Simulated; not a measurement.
# The cost of calculations on Ti2H3

Ti2H3 has 5 atoms, and is taken here with a charge of +1 and with spin multiplicity 1. A run at the RPA@PBE/def2-TZVP level (108 basis functions) took 3.7 s, on 4 threads of an Arm Neoverse V1, building on an earlier run.

Neighbour distances: Ti–Ti 2.12 Å, Ti–H 1.81 to 1.86 Å. Single points, run with an electronic-structure code. Hardware for each run: 4 threads of an Arm Neoverse V1.

| Method | Basis | Energy (hartree) | Correlation energy (hartree) | HOMO–LUMO gap (eV) | Wall time | Notes |
| --- | --- | --- | --- | --- | --- | --- |
| PBE-D4 | def2-TZVP (108 functions) | −1699.94888 | – | 0.24 | 0.95 s | no search from other starts; started from an earlier run |
| revPBE-D4 | def2-TZVP (108 functions) | −1700.21251 | – | 0.30 | 1.1 s | no search from other starts; started from an earlier run |
| r²SCAN-D4 | def2-TZVP (108 functions) | −1700.31313 | – | 0.61 | 2.4 s | no search from other starts; started from an earlier run |
| HF | def2-TZVP (108 functions) | −1698.18693 | – | 9.34 | 1.4 s | no search from other starts; started from an earlier run |
| HSE06-D4 | def2-TZVP (108 functions) | −1699.93602 | – | 1.83 | 1.4 s | no search from other starts; started from an earlier run |
| PBE0-D4 | def2-TZVP (108 functions) | −1699.95225 | – | 2.62 | 2.3 s | started from an earlier run |
| ωB97M-V | def2-mTZVPP (81 functions) | −1700.19907 | – | – | 14 s | no search from other starts; also forces |
| MP2 | def2-TZVP (108 functions) | −1698.83514 | −0.64818 | – | 3.5 s | 10 frozen orbitals; no search from other starts; started from an earlier run |
| RPA@PBE | def2-TZVP (108 functions) | −1699.28471 | −1.24236 | – | 3.7 s | 10 frozen orbitals; no search from other starts; started from an earlier run |

No ratio to PBE-D4/def2-TZVP is drawn for the higher levels, because of different settings or a start from an earlier run.

The RPA@PBE/def2-TZVP run was launched with `dft run in.yaml --threads 4 --pin off --events-out ev --progress --plain --max-ram 3916MiB`.

Times are wall-clock times, each measured once on a host shared with other jobs, which makes it rough. The times of the program are those of a development build of December 2026. Unless noted, its times include a search for a lower state from other starts. Results belong to these settings; their convergence is not shown here.
